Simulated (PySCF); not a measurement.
# C6H13GeN at 2 levels of theory: results, times and hardware

C6H13GeN (SMILES CC(C)(C)C#[C][GeH2][NH2]) has 21 atoms, and is taken here as neutral and with spin multiplicity 1. An NMR calculation at the PBE0/pcSseg-1 level (225 basis functions) needed 1.8 min in PySCF, on 1 thread of an Arm Neoverse N1.

Neighbour distances include: Ge–N 1.84 Å, Ge–C 1.89 Å, C–C 1.22 to 1.54 Å, Ge–H 1.54 to 1.55 Å. NMR calculations, run with PySCF 2.14.0 (with in-house routines). Settings: pcSseg-1 (225 functions); density fitting. Each one ran with 1 thread of an Arm Neoverse N1.
- PBE0 (also field gradients and fields on a grid): 1.8 min; mean C shielding 129.1 ppm, mean H shielding 29.73 ppm, HOMO–LUMO gap 7.42 eV
- mPW1PW91: 78 s; mean C shielding 128.4 ppm, mean H shielding 29.78 ppm, HOMO–LUMO gap 7.45 eV

No ratio is drawn from the two times, since the runs differ in settings.

Times are wall-clock times, each measured once on a shared host, where other jobs can slow it. The results hold for the settings shown, and need not be converged.
